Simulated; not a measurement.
# How long does r²SCAN take for C3HGe?

C3HGe (SMILES [C-]#C[C]#[GeH]) has 5 atoms, and is taken here with a charge of −1 and with spin multiplicity 1. A run at the r²SCAN-D4/def2-SVPD level (106 basis functions) took 1.6 s, on 2 threads of an Arm Neoverse V1. Every run below took under ten seconds.

Neighbour distances: Ge–C 1.82 Å, C–C 1.28 to 1.31 Å, Ge–H 1.71 Å. Single points, computed with an electronic-structure code. Hardware for each run: 2 threads of an Arm Neoverse V1.

| Method | Basis | Energy (hartree) | Wall time | Notes |
| --- | --- | --- | --- | --- |
| r²SCAN-D4 | def2-SVPD (106 functions) | −2191.35975 | 1.6 s | no search from other starts |
| HF | STO-3G (34 functions) | −2164.15087 | 0.14 s |  |

No cost ratio is given, since the runs differ in settings.

The r²SCAN-D4/def2-SVPD run was launched with `dft run input.yaml --threads 2 --pin off --max-ram 4350MiB --events-out events.jsonl --progress --plain --runs-dir runs`.

Times are wall-clock times, each measured once on a host shared with other jobs, which makes it rough. The times of the program are those of a development build of December 2026. Unless noted, its times include a search for a lower state from other starts. Results belong to these settings; their convergence is not shown here.
